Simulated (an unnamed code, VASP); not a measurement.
AgTlS at 2 levels of theory: results, times and hardware

The system is a crystal of composition AgTlS. A relaxation of cell and atoms at the r²SCAN+rVV10 level (6 atoms, 6×6×4 k mesh) finished in 46 min in VASP, with 1 MPI rank on an Intel Xeon.

Starting cell: 6 atoms, space group P6_3/mmc, edges of 4.292, 4.292 and 8.711 Å, angles of 90°, 90° and 120°, 23.17 Å³ per atom. Relaxation of cell and atoms, computed with VASP 6.6.1. Settings: plane waves to 550 eV with PAW (Ag, S, Tl_d); a 6×6×4 k mesh; no spin polarisation. r²SCAN+rVV10 took 46 min with 1 MPI rank on an Intel Xeon. Result: relaxed volume 23.76 Å³/atom, gap 0.09 eV.

The time of r²SCAN+rVV10 includes a first relaxation with PBE, which took 8.8 min.

Starting cell: 6 atoms, space group P1, edges of 4.298, 4.271 and 8.698 Å, angles of 92.2°, 89.1° and 120.7°, 22.86 Å³ per atom. Relaxation of cell and atoms, computed with the unnamed code. Settings: plane waves to 420 eV with PAW; a 6×6×2 k mesh; no spin polarisation; PBEsol. Result: relaxed volume 23.20 Å³/atom, gap 0.16 eV.

Each step of the r²SCAN+rVV10 run was launched with:
    mpirun -np 1 vasp_std > vasp.out

Each time is the wall time of a single run on a host shared with other jobs, which makes it rough. The unnamed code was a development build of December 2026. Gaps are read on the k mesh, which can miss the band edges. Results belong to these settings; their convergence is not shown here.
